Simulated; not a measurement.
# CuSbSe4: results and run times by method

The system is a crystal of composition CuSbSe4. A run at the r²SCAN level (6 atoms, 12×12×4 k mesh) took 1.8 min, on 1 thread of an Arm Neoverse V1. Every run below took under five minutes.

Cell: 6 atoms, space group P-6m2, edges of 3.822, 3.822 and 10.953 Å, angles of 90°, 90° and 120°, 23.09 Å³ per atom. Single points with forces and stress, run with an electronic-structure code. Settings: a 12×12×4 k mesh; no spin polarisation. Each run used 1 thread of an Arm Neoverse V1.

| Method | Basis | Gap (eV) | Pressure (GPa) | Largest force (eV/Å) | Wall time | Notes |
| --- | --- | --- | --- | --- | --- | --- |
| PBE | PAW, 420 eV | none | 0.0 | 0.005 | 3.9 min | also bands on a path, DOS, Bader charges, populations and fields on a grid |
| r²SCAN | PAW, 500 eV | none | −1.4 | 0.407 | 1.8 min |  |

No cost ratio is given, since the runs differ in settings.

The r²SCAN run was launched with `dft run input.yaml --threads 1 --pin off --max-ram 2560MiB --backend cpu --events-out ev --progress --plain --runs-dir out`.

Each time is the wall time of a single run on a host shared with other jobs, which makes it rough. The times of the program are those of a development build of December 2026. The results hold for the settings shown, and need not be converged.
